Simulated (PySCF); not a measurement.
# C5H14GaN: results and run times by method

C5H14GaN (SMILES CCC1C[CH]1[GaH2-][NH3+]) has 21 atoms, and is taken here as neutral and with spin multiplicity 1. An NMR calculation at the B3LYP/pcSseg-1 level (213 basis functions) took 1.9 min in PySCF, on 1 thread of an Intel Xeon at 2.5 GHz.

Neighbour distances include: Ga–N 2.16 Å, Ga–C 1.98 Å, C–C 1.49 to 1.52 Å, Ga–H 1.58 to 1.59 Å. NMR calculations, run with PySCF 2.14.0 (with in-house routines). Settings: pcSseg-1 (213 functions); density fitting. Hardware for each run: 1 thread of an Intel Xeon at 2.5 GHz.
- B3LYP: 1.9 min; mean C shielding 161.2 ppm, mean H shielding 30.08 ppm, HOMO–LUMO gap 6.28 eV
- PBE0 (continuum solvent, chloroform): 2.0 min; mean C shielding 168.1 ppm, mean H shielding 29.93 ppm, HOMO–LUMO gap 7.44 eV

No ratio is drawn from the two times, since the runs differ in settings.

Times are wall-clock times, each measured once on a host shared with other jobs, which makes it rough. Results belong to these settings; their convergence is not shown here.
